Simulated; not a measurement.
# Timings for C3H4F3NS: r²SCAN, CCSD(T) and more

C3H4F3NS (SMILES NC(=S)CC(F)(F)F) has 12 atoms, and is taken here as neutral and with spin multiplicity 1. A run at the CCSD(T)/def2-SVP level (136 basis functions) needed 62 s, on 2 threads of an Arm Neoverse V2. Every run below took under five minutes.

Neighbour distances include: C–S 1.65 Å, C–F 1.34 to 1.36 Å, C–N 1.35 Å, C–C 1.52 Å. Single points, computed with an electronic-structure code. Each one ran with 2 threads of an Arm Neoverse V2.
- PBE0 (def2-SVPD, 208 functions; also forces): 11 s; energy −868.16396 hartree, HOMO–LUMO gap 5.03 eV, dipole 3.09 D
- MP2 (def2-TZVPP, 315 functions; 12 frozen orbitals): 16 s; energy −868.06375 hartree, correlation energy −1.60557 hartree
- CCSD(T) (def2-SVP, 136 functions; 12 frozen orbitals): 62 s; energy −867.07596 hartree, correlation energy −1.32366 hartree

No ratio to PBE0/def2-SVPD is drawn for MP2/def2-TZVPP or CCSD(T)/def2-SVP, since the runs differ in settings.

Another geometry was used too. Neighbour distances include: C–S 1.63 Å, C–F 1.33 to 1.35 Å, C–N 1.34 Å, C–C 1.51 to 1.52 Å. Single point, run with an electronic-structure code. Settings: def2-SVP (136 functions); no search from other starts. r²SCAN-D4 took 3.6 s on 2 threads of an Arm Neoverse V2. Result: energy −868.49777 hartree, HOMO–LUMO gap 3.39 eV.

The CCSD(T)/def2-SVP run was launched with `dft run input.yaml --threads 2 --pin off --max-ram 5220MiB --events-out events.jsonl --progress --plain --runs-dir runs`.

Each time is the wall time of a single run on a shared host, where other jobs can slow it. The times of the program are those of a development build of December 2026. Unless noted, its times include a search for a lower state from other starts. The results hold for the settings shown, and need not be converged.
